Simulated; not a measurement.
# Cs4 at 9 levels of theory: results, times and hardware

Cs4 has 4 atoms, and is taken here as neutral and with spin multiplicity 1. A run at the CCSD(T)/def2-TZVPD level (128 basis functions) took 26 s, on 4 threads of an Arm Neoverse V1, building on an earlier run. Every run below took under a minute.

Neighbour distances: Cs–Cs 4.88 to 5.40 Å. Single points, run with an electronic-structure code. Settings: no search from other starts; core potential; started from an earlier run. Each run used 4 threads of an Arm Neoverse V1.

| Method | Basis | Energy (hartree) | Correlation energy (hartree) | HOMO–LUMO gap (eV) | Wall time | Notes |
| --- | --- | --- | --- | --- | --- | --- |
| PBE | def2-TZVP (116 functions) | −80.63248 | – | 0.25 | 2.5 s |  |
| r²SCAN | def2-TZVP (116 functions) | −80.62603 | – | 0.41 | 4.4 s |  |
| B3LYP | def2-TZVP (116 functions) | −80.62846 | – | 0.71 | 2.6 s |  |
| BHLYP | def2-TZVP (116 functions) | −80.35596 | – | 1.46 | 2.4 s |  |
| HSE06 | def2-TZVP (116 functions) | −80.59539 | – | 0.38 | 2.3 s |  |
| B2PLYP | def2-TZVP (116 functions) | −80.27225 | – | – | 4.5 s | no frozen orbitals |
| MP2 | def2-TZVP (116 functions) | −79.86548 | −0.45520 | – | 0.85 s | no frozen orbitals |
| RPA@PBE | def2-TZVP (116 functions) | −80.10485 | −0.71196 | – | 3.8 s | no frozen orbitals |
| CCSD(T) | def2-TZVPD (128 functions) | −79.91186 | −0.50059 | – | 26 s | no frozen orbitals |

No ratio to PBE/def2-TZVP is drawn for the higher levels, because of different settings or a start from an earlier run.

The CCSD(T)/def2-TZVPD run was launched with `dft run in.yaml --threads 4 --pin off --events-out ev --progress --plain --max-ram 3916MiB`.

Times are wall-clock times, each measured once on a host shared with other jobs, which makes it rough. The program was a development build of December 2026, and later builds may differ in speed. The results hold for the settings shown, and need not be converged.
